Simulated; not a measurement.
# How long does r²SCAN take for CH5AlGeSi?

CH5AlGeSi has 9 atoms, and is taken here as neutral and with spin multiplicity 1. A run at the r²SCAN-D4/def2-SVP level (107 basis functions) needed 4.2 s, on 2 threads of an Intel Xeon at 2.5 GHz (Skylake/Cascade Lake). Every run below took under ten seconds.

Neighbour distances include: Al–Ge 2.84 Å, Ge–C 1.82 Å, Si–C 1.77 Å, Al–C 2.12 Å. Single points, run with an electronic-structure code. Each one ran with 2 threads of an Intel Xeon at 2.5 GHz (Skylake/Cascade Lake).

| Method | Basis | Energy (hartree) | Wall time | Notes |
| --- | --- | --- | --- | --- |
| r²SCAN-D4 | def2-SVP (107 functions) | −2649.38721 | 4.2 s | no search from other starts |
| HF | STO-3G (46 functions) | −2616.47646 | 0.84 s |  |

No ratio is drawn from the two times, since the runs differ in settings.

The r²SCAN-D4/def2-SVP run was launched with `dft run input.yaml --threads 2 --pin off --max-ram 4350MiB --events-out events.jsonl --progress --plain --runs-dir runs`.

Each time is the wall time of a single run on a shared host, where other jobs can slow it. The times of the program are those of a development build of December 2026. Unless noted, its times include a search for a lower state from other starts. The results hold for the settings shown, and need not be converged.
